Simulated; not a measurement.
# How long does CCSD(T) take for C5H5Cl?

C5H5Cl (SMILES C#CC1CC1Cl) has 11 atoms, and is taken here as neutral and with spin multiplicity 1. A run at the CCSD(T)/def2-SVP level (113 basis functions) needed 13 s, on 2 threads of an Arm Neoverse V1.

Neighbour distances: C–Cl 1.75 Å, C–C 1.21 to 1.52 Å, C–H 1.07 to 1.10 Å. Single points, computed with an electronic-structure code. Hardware for each run: 2 threads of an Arm Neoverse V1.

| Method | Basis | Energy (hartree) | Correlation energy (hartree) | Wall time | Notes |
| --- | --- | --- | --- | --- | --- |
| MP2 | def2-TZVPP (267 functions) | −652.71241 | −0.98599 | 7.8 s | 10 frozen orbitals |
| CCSD(T) | def2-SVP (113 functions) | −652.22755 | −0.87132 | 13 s | 10 frozen orbitals |

No cost ratio is given, since the runs differ in settings.

Another geometry was used too. Neighbour distances: C–Cl 1.76 Å, C–C 1.20 to 1.51 Å, C–H 1.05 to 1.08 Å. Single point, computed with an electronic-structure code. Settings: def2-SVP (113 functions); no search from other starts. r²SCAN-D4 took 2.2 s on 2 threads of an Arm Neoverse V1. Result: energy −653.19852 hartree, HOMO–LUMO gap 6.20 eV.

The CCSD(T)/def2-SVP run was launched with `dft run input.yaml --threads 2 --pin off --max-ram 5220MiB --events-out events.jsonl --progress --plain --runs-dir runs`.

Each time is the wall time of a single run on a shared host, where other jobs can slow it. The times of the program are those of a development build of December 2026. Unless noted, its times include a search for a lower state from other starts. The results hold for the settings shown, and need not be converged.
